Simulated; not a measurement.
# How long does r²SCAN take for TiSnO4?

The system is a crystal of composition TiSnO4. A run at the r²SCAN level (12 atoms, 6×6×6 k mesh) needed 2.2 min, on 4 threads of an Arm Neoverse V2. Every run below took under five minutes.

Cell: 12 atoms, space group P2_12_12, edges of 4.698, 5.089 and 5.715 Å, angles of 90°, 11.39 Å³ per atom. Single points, run with an electronic-structure code. Settings: a 6×6×6 k mesh; no spin polarisation. Hardware for each run: 4 threads of an Arm Neoverse V2.
- PBE (plane waves to 420 eV with PAW; started from an earlier run; also analysis of states): 15 s; gap 2.35 eV
- r²SCAN (plane waves to 500 eV with PAW; also forces, stress, bands on a path, DOS and populations): 2.2 min; gap 2.77 eV, pressure −6.7 GPa, largest force 0.222 eV/Å

No ratio is drawn from the two times, since the runs differ in settings.

The r²SCAN run was launched with `dft run input.yaml --threads 4 --pin off --max-ram 8192MiB --backend cpu --events-out ev --progress --plain --runs-dir out`.

Times are wall-clock times, each measured once on a shared host, where other jobs can slow it. The times of the program are those of a development build of December 2026. Gaps are read on the k mesh, which can miss the band edges. Results belong to these settings; their convergence is not shown here.
